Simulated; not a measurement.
# GaSi2HClF: results and run times by method

GaSi2HClF (SMILES [F][Ga+][SiH-]#[Si]Cl) has 6 atoms, and is taken here as neutral and with spin multiplicity 1. A run at the r²SCAN-D4/def2-SVP level (105 basis functions) finished in 1.8 s, on 2 threads of an Intel Xeon 6975P-C (Granite Rapids). Every run below took under ten seconds.

Neighbour distances include: Ga–Si 2.64 Å, Ga–F 1.82 Å, Si–Cl 2.10 Å, Si–Si 2.36 Å. Single points, run with an electronic-structure code. Each run used 2 threads of an Intel Xeon 6975P-C (Granite Rapids).

| Method | Basis | Energy (hartree) | Wall time | Notes |
| --- | --- | --- | --- | --- |
| r²SCAN-D4 | def2-SVP (105 functions) | −3063.68186 | 1.8 s | no search from other starts |
| HF | STO-3G (51 functions) | −3025.15730 | 1.9 s |  |

No cost ratio is given, since the runs differ in settings.

The r²SCAN-D4/def2-SVP run was launched with `dft run input.yaml --threads 2 --pin off --max-ram 4350MiB --events-out events.jsonl --progress --plain --runs-dir runs`.

Each time is the wall time of a single run on a host shared with other jobs, which makes it rough. The program was a development build of December 2026, and later builds may differ in speed. Unless noted, its times include a search for a lower state from other starts. The results hold for the settings shown, and need not be converged.
